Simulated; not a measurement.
# The cost of calculations on C3H12Cl6In3N3

C3H12Cl6In3N3 has 27 atoms, and is taken here as neutral and with spin multiplicity 3, which need not be its ground state. A run at the PBE0-D4/def2-TZVP level (630 basis functions) needed 41 s, on one NVIDIA H100 GPU and 2 threads of an AMD EPYC 7R13 (Zen 3). Every run below took under a minute.

Neighbour distances include: In–Cl 2.37 to 2.38 Å, In–N 2.20 to 2.22 Å, C–N 1.49 Å, N–H 1.03 Å. Single points, computed with an electronic-structure code. Settings: def2-TZVP (630 functions); unrestricted; no search from other starts; density fitting; core potential. Each run used one NVIDIA H100 GPU and 2 threads of an AMD EPYC 7R13 (Zen 3).

| Method | Energy (hartree) | Wall time | Notes |
| --- | --- | --- | --- |
| PBE-D4 | −3616.45082 | 23 s | started from an earlier run |
| r²SCAN-D4 | −3617.78297 | 27 s | started from an earlier run |
| PBE0-D4 | −3616.66250 | 41 s |  |

No ratio to PBE-D4 is drawn for r²SCAN-D4 or PBE0-D4, because of different settings or a start from an earlier run.

The PBE0-D4 run was launched with `dft run in.yaml --threads 2 --pin off --events-out ev --progress --plain --max-ram 22528MiB --backend cuda --devices 0, --max-vram 18GiB`.

Each time is the wall time of a single run on a host shared with other jobs, which makes it rough. Other jobs may have used the GPU too. The program was a development build of December 2026, and later builds may differ in speed. The results hold for the settings shown, and need not be converged.
